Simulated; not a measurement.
# How long does r²SCAN take for Cu10?

The system is a slab of composition Cu10. A relaxation of the atoms at the r²SCAN level (10 atoms, 18×18×1 k mesh) took 49 s, on 8 threads of an Intel Xeon Platinum 8488C (Sapphire Rapids). Every run below took under five minutes.

Starting cell: 10 atoms, edges of 2.556, 2.556 and 32.784 Å, angles of 90°, 90° and 60°. Relaxations of the atoms, run with an electronic-structure code. Further output: fields on a grid. Settings: an 18×18×1 k mesh; no spin polarisation.

| Method | Basis | Gap (eV) | Wall time | Hardware |
| --- | --- | --- | --- | --- |
| LDA | PAW, 420 eV | none | 74 s | 8 threads, Arm Neoverse N1 |
| PBEsol | PAW, 420 eV | none | 65 s | 8 threads, Arm Neoverse N1 |
| r²SCAN | PAW, 500 eV | none | 49 s | 8 threads, Intel Xeon Platinum 8488C (Sapphire Rapids) |

No ratio to LDA is drawn for r²SCAN, since the runs differ in hardware and settings.

The r²SCAN run was launched with `dft run input.yaml --threads 8 --pin off --max-ram 20480MiB --backend cpu --events-out ev --progress --plain --runs-dir out`.

Each time is the wall time of a single run on a shared host, where other jobs can slow it. The program was a development build of December 2026, and later builds may differ in speed. The results hold for the settings shown, and need not be converged.
